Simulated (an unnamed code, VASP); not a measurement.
# KPt: results and run times by method

The system is a crystal of composition KPt. A relaxation of cell and atoms at the r²SCAN level (2 atoms, 10×10×10 k mesh) finished in 4.4 min in VASP, with 1 MPI rank on an AMD EPYC (Zen 5).

Starting cell: 2 atoms, space group Pm-3m, edges of 3.654 Å, angles of 90°, 24.39 Å³ per atom. Relaxation of cell and atoms, computed with VASP 6.6.1. Settings: plane waves to 550 eV with PAW (K_sv, Pt); a 10×10×10 k mesh; no spin polarisation. r²SCAN took 4.4 min with 1 MPI rank on an AMD EPYC (Zen 5). Result: relaxed volume 24.53 Å³/atom, no gap.

The time of r²SCAN includes a first relaxation with PBE, which took 52 s.

Starting cell: 2 atoms, space group Pm-3m, edges of 3.762 Å, angles of 90°, 26.62 Å³ per atom. Relaxation of cell and atoms, run with the unnamed code. Further output: fields on a grid. Settings: plane waves to 420 eV with PAW; a 14×14×14 k mesh; no spin polarisation. PBE result: relaxed volume 25.66 Å³/atom, no gap.

Each step of the r²SCAN run was launched with `mpirun -np 1 vasp_std > vasp.out`.

Times are wall-clock times, each measured once on a shared host, where other jobs can slow it. The unnamed code was a development build of December 2026. Results belong to these settings; their convergence is not shown here.
